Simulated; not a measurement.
# The cost of calculations on C6H7GeN

C6H7GeN (SMILES C#Cc1[nH]cc[c]1[GeH3]) has 15 atoms, and is taken here as neutral and with spin multiplicity 1. A run at the CCSD(T)/def2-SVP level (165 basis functions) took 3.2 min, on 2 threads of an Intel Xeon at 2.5 GHz (Skylake/Cascade Lake).

Neighbour distances include: Ge–C 1.94 Å, C–N 1.37 to 1.38 Å, C–C 1.22 to 1.43 Å, Ge–H 1.54 Å. Single points, run with an electronic-structure code. Hardware for each run: 2 threads of an Intel Xeon at 2.5 GHz (Skylake/Cascade Lake).

| Method | Basis | Energy (hartree) | Correlation energy (hartree) | Wall time | Notes |
| --- | --- | --- | --- | --- | --- |
| MP2 | def2-TZVPP (363 functions) | −2362.51922 | −1.40196 | 59 s | 16 frozen orbitals |
| CCSD(T) | def2-SVP (165 functions) | −2361.80216 | −1.26189 | 3.2 min | 16 frozen orbitals |

No cost ratio is given, since the runs differ in settings.

Another geometry was used too. Neighbour distances include: Ge–C 1.93 Å, C–N 1.36 Å, C–C 1.20 to 1.41 Å, Ge–H 1.49 to 1.50 Å. Single point, computed with an electronic-structure code. Settings: def2-SVP (165 functions); no search from other starts. r²SCAN-D4 took 8.7 s on 2 threads of an Intel Xeon at 2.5 GHz (Skylake/Cascade Lake). Result: energy −2363.87886 hartree, HOMO–LUMO gap 4.27 eV.

The CCSD(T)/def2-SVP run was launched with `dft run input.yaml --threads 2 --pin off --max-ram 5220MiB --events-out events.jsonl --progress --plain --runs-dir runs`.

Times are wall-clock times, each measured once on a shared host, where other jobs can slow it. The program was a development build of December 2026, and later builds may differ in speed. Unless noted, its times include a search for a lower state from other starts. The results hold for the settings shown, and need not be converged.
